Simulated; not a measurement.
# Li6 at 11 levels of theory: results, times and hardware

Li6 has 6 atoms, and is taken here with a charge of −1 and with spin multiplicity 4, which need not be its ground state. A run at the CCSD(T)/def2-TZVPPD level (132 basis functions) needed 23 s, on 4 threads of an Arm Neoverse V2, building on an earlier run. Every run below took under a minute.

Neighbour distances: Li–Li 2.85 to 3.11 Å. Single points, computed with an electronic-structure code. Settings: unrestricted; no search from other starts. Hardware for each run: 4 threads of an Arm Neoverse V2.

| Method | Basis | Energy (hartree) | Correlation energy (hartree) | Wall time | Notes |
| --- | --- | --- | --- | --- | --- |
| PBE | def2-TZVPD (102 functions) | −44.97593 | – | 1.2 s | started from an earlier run |
| revPBE | def2-TZVPD (102 functions) | −45.11435 | – | 1.2 s | started from an earlier run |
| r²SCAN | def2-TZVPD (102 functions) | −45.07704 | – | 2.8 s | started from an earlier run |
| HF | def2-TZVPD (102 functions) | −44.67344 | – | 0.65 s | started from an earlier run |
| B3LYP | 6-31G (54 functions) | −45.11796 | – | 1.8 s |  |
| BHLYP | def2-TZVPD (102 functions) | −45.06641 | – | 1.9 s | started from an earlier run |
| ωB97M-V | def2-TZVPD (102 functions) | −45.01763 | – | 16 s | started from an earlier run |
| PBE-QIDH | def2-TZVPD (102 functions) | −45.00122 | – | 2.7 s | no frozen orbitals; started from an earlier run |
| MP2 | def2-TZVPD (102 functions) | −44.91759 | −0.24416 | 0.45 s | no frozen orbitals; started from an earlier run |
| RPA@PBE | def2-TZVPD (102 functions) | −45.23061 | −0.58142 | 1.9 s | no frozen orbitals; started from an earlier run |
| CCSD(T) | def2-TZVPPD (132 functions) | −45.00448 | −0.32352 | 23 s | no frozen orbitals; started from an earlier run |

No ratio to PBE/def2-TZVPD is drawn for the higher levels, because of different settings or a start from an earlier run. The highest filled level lies above zero in at least one run, where the extra charge is then held only by the finite basis. ⟨S²⟩ of the unrestricted determinant reaches 4.34, against 3.75 for a pure spin state. The T1 diagnostic reaches 0.071, so coupled cluster is less dependable here than usual.

The CCSD(T)/def2-TZVPPD run was launched with `dft run in.yaml --threads 4 --pin off --events-out ev --progress --plain --max-ram 3916MiB`.

Times are wall-clock times, each measured once on a shared host, where other jobs can slow it. The times of the program are those of a development build of December 2026. Results belong to these settings; their convergence is not shown here.
